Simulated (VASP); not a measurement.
# The cost of calculations on CeCo2Si2

The system is a crystal of composition CeCo2Si2. A run at the r²SCAN level (5 atoms, 6×6×6 k mesh) took 8.2 min in VASP, with 1 MPI rank on an Intel Xeon Platinum 8375C (Ice Lake).

Cell: 5 atoms, space group I4/mmm, edges of 3.951, 3.951 and 5.622 Å, angles of 69.4°, 69.4° and 90°, 15.23 Å³ per atom. Single point with forces and stress, computed with VASP 6.6.1. Settings: plane waves to 600 eV with PAW (Ce, Co, Si); a 6×6×6 k mesh; no spin polarisation. PBE took 99 s with 1 MPI rank on an Intel Xeon Platinum 8375C (Ice Lake). Result: no gap, pressure −1.2 GPa, largest force 1.051 eV/Å.

The forces show that the atoms are well away from equilibrium.

Another cell: 5 atoms, space group I4/mmm, edges of 4.049, 4.049 and 5.830 Å, angles of 69.7°, 69.7° and 90°, 16.65 Å³ per atom. Single point with forces, stress and populations, computed with VASP 6.6.1. Settings: plane waves to 520 eV with PAW (Ce, Co, Si); a 6×6×6 k mesh; no spin polarisation. r²SCAN took 8.2 min with 1 MPI rank on an Intel Xeon Platinum 8375C (Ice Lake). Result: no gap, pressure −14.5 GPa, largest force 1.763 eV/Å.

The forces show that the atoms are well away from equilibrium. The time of r²SCAN includes a first step with PBE, which took 1.9 min.

Each step of the r²SCAN run was launched with `mpirun -np 1 vasp_std > vasp.out`.

Each time is the wall time of a single run on a host shared with other jobs, which makes it rough. The results hold for the settings shown, and need not be converged.
